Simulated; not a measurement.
# What PBE and PBE0 cost for C18H23ClN2Si

C18H23ClN2Si has 45 atoms, and is taken here with a charge of −1 and with spin multiplicity 2. A run at the PBE0-D4/def2-TZVP level (832 basis functions) took 11 s, on one NVIDIA H100 GPU and 2 threads of an AMD EPYC 7R13 (Zen 3).

Neighbour distances include: Si–Cl 2.12 Å, Si–C 1.88 to 1.89 Å, N–N 1.27 Å, C–N 1.41 Å. Single points, run with an electronic-structure code. Settings: def2-TZVP (832 functions); unrestricted; no search from other starts; density fitting. Hardware for each run: one NVIDIA H100 GPU and 2 threads of an AMD EPYC 7R13 (Zen 3).
- BLYP-D4 (started from an earlier run): 9.6 s; energy −1559.10709 hartree
- PBE-D4 (started from an earlier run): 8.5 s; energy −1558.03405 hartree
- PBE0-D4: 11 s; energy −1558.17014 hartree

No ratio to PBE-D4 is drawn for PBE0-D4, since the runs differ in settings. The highest filled level lies above zero in at least one run, where the extra charge is then held only by the finite basis.

The PBE0-D4 run was launched with `dft run in.yaml --threads 2 --pin off --events-out ev --progress --plain --max-ram 31744MiB --backend cuda --devices 0, --max-vram 18GiB`.

Each time is the wall time of a single run on a shared host, where other jobs can slow it. Other jobs may have used the GPU too. The times of the program are those of a development build of December 2026. The results hold for the settings shown, and need not be converged.
